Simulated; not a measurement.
Timings for C6H17NO3Zr: BLYP, CCSD(T) and more

C6H17NO3Zr (SMILES C[O][Zr]([OH])([NH]C(C)(C)C)[O]C) has 28 atoms, and is taken here as neutral and with spin multiplicity 1. A run at the CCSD(T)/def2-TZVPP level (604 basis functions) took 95 s, on one NVIDIA H100 GPU and 10 threads of an AMD EPYC 7R13 (Zen 3).

Neighbour distances include: Zr–O 1.92 to 1.94 Å, Zr–N 2.05 Å, C–O 1.38 to 1.39 Å, C–N 1.46 Å. Single points, computed with an electronic-structure code. Settings: core potential. Hardware for each run: one NVIDIA H100 GPU and 10 threads of an AMD EPYC 7R13 (Zen 3).

Method     Basis                        Energy (hartree)  Correlation energy (hartree)  HOMO–LUMO gap (eV)  Dipole (D)  Wall time  Notes
BLYP-D4    def2-TZVPP (604 functions)   −566.62160        –                             4.30                –           2.3 s
revPBE-D4  def2-TZVPP (604 functions)   −566.72944        –                             4.37                –           2.3 s
B97M-V     def2-TZVPP (604 functions)   −566.73607        –                             4.79                –           3.4 s
r²SCAN-D4  def2-TZVPP (604 functions)   −566.53679        –                             4.93                0.18        3.2 s      also forces
HSE06-D4   def2-TZVPP (604 functions)   −566.16822        –                             5.63                –           2.4 s
PBE0-D4    def2-TZVPP (604 functions)   −566.19899        –                             6.37                –           2.3 s
ωB97X-V    def2-TZVPP (604 functions)   −566.60669        –                             10.22               –           3.2 s
B2PLYP     def2-TZVPP (604 functions)   −566.29507        –                             –                   –           3.6 s      10 frozen orbitals
MP2        def2-QZVPP (1161 functions)  −565.67625        −2.53535                      –                   –           7.0 s      10 frozen orbitals
RPA@PBE    def2-TZVPP (604 functions)   −566.69957        −3.73095                      –                   –           4.5 s      10 frozen orbitals
CCSD(T)    def2-TZVPP (604 functions)   −565.62271        −2.51062                      –                   –           95 s       10 frozen orbitals

No ratio to BLYP-D4/def2-TZVPP is drawn for the higher levels, because of different settings or a GPU on a shared host.

The CCSD(T)/def2-TZVPP run was launched with:
    dft run in.yaml --threads 10 --pin off --events-out ev --progress --plain --max-ram 110592MiB --backend cuda --devices 0, --max-vram 75GiB

Times are wall-clock times, each measured once on a host shared with other jobs, which makes it rough. The times of the program are those of a development build of December 2026. Unless noted, its times include a search for a lower state from other starts. Results belong to these settings; their convergence is not shown here.
